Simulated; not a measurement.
# Timings for C4H5N3Se: r²SCAN, CCSD(T) and more

C4H5N3Se (SMILES N=CCc1cn[se]n1) has 13 atoms, and is taken here as neutral and with spin multiplicity 1. A run at the CCSD(T)/def2-SVP level (155 basis functions) took 65 s, on 4 threads of an Arm Neoverse V1.

Neighbour distances include: N–Se 1.82 Å, C–N 1.27 to 1.31 Å, C–C 1.46 to 1.52 Å, N–H 1.03 Å. Single points, computed with an electronic-structure code. Each run used 4 threads of an Arm Neoverse V1.
- MP2 (def2-TZVPP, 335 functions; 16 frozen orbitals): 14 s; energy −2719.14683 hartree, correlation energy −1.51426 hartree
- CCSD(T) (def2-SVP, 155 functions; 16 frozen orbitals): 65 s; energy −2718.30097 hartree, correlation energy −1.34025 hartree

No cost ratio is given, since the runs differ in settings.

Another geometry was used too. Neighbour distances include: N–Se 1.76 to 1.77 Å, C–N 1.25 to 1.31 Å, C–C 1.42 to 1.51 Å, N–H 1.02 Å. Single point, computed with an electronic-structure code. Settings: def2-SVP (155 functions); no search from other starts. r²SCAN-D4 took 2.6 s on 4 threads of an Arm Neoverse V1. Result: energy −2720.47672 hartree.

The CCSD(T)/def2-SVP run was launched with `dft run input.yaml --threads 4 --pin off --max-ram 7830MiB --events-out events.jsonl --progress --plain --runs-dir runs`.

Times are wall-clock times, each measured once on a shared host, where other jobs can slow it. The times of the program are those of a development build of December 2026. Unless noted, its times include a search for a lower state from other starts. The results hold for the settings shown, and need not be converged.
